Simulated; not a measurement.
The cost of calculations on C4H7FSSi

C4H7FSSi (SMILES FC[SiH]1CC=CS1) has 14 atoms, and is taken here as neutral and with spin multiplicity 1. A run at the CCSD(T)/def2-SVP level (141 basis functions) took 27 s, on 4 threads of an Arm Neoverse V1. Every run below took under a minute.

Neighbour distances include: Si–S 2.16 Å, C–S 1.78 Å, Si–C 1.89 to 1.90 Å, C–F 1.39 Å. Single points, run with an electronic-structure code. Each run used 4 threads of an Arm Neoverse V1.

Method   Basis                       Energy (hartree)  Correlation energy (hartree)  Wall time  Notes
MP2      def2-TZVPP (337 functions)  −942.77459        −1.19473                      14 s       15 frozen orbitals
CCSD(T)  def2-SVP (141 functions)    −942.08006        −1.04196                      27 s       15 frozen orbitals

No ratio is drawn from the two times, since the runs differ in settings.

Another geometry was used too. Neighbour distances include: Si–S 2.16 Å, C–S 1.76 Å, Si–C 1.91 to 1.92 Å, C–F 1.38 Å. Single point, computed with an electronic-structure code. Settings: def2-SVP (141 functions); no search from other starts. r²SCAN-D4 took 2.2 s on 4 threads of an Arm Neoverse V1. Result: energy −943.57006 hartree.

The CCSD(T)/def2-SVP run was launched with:
    dft run input.yaml --threads 4 --pin off --max-ram 7830MiB --events-out events.jsonl --progress --plain --runs-dir runs

Times are wall-clock times, each measured once on a host shared with other jobs, which makes it rough. The program was a development build of December 2026, and later builds may differ in speed. Unless noted, its times include a search for a lower state from other starts. The results hold for the settings shown, and need not be converged.
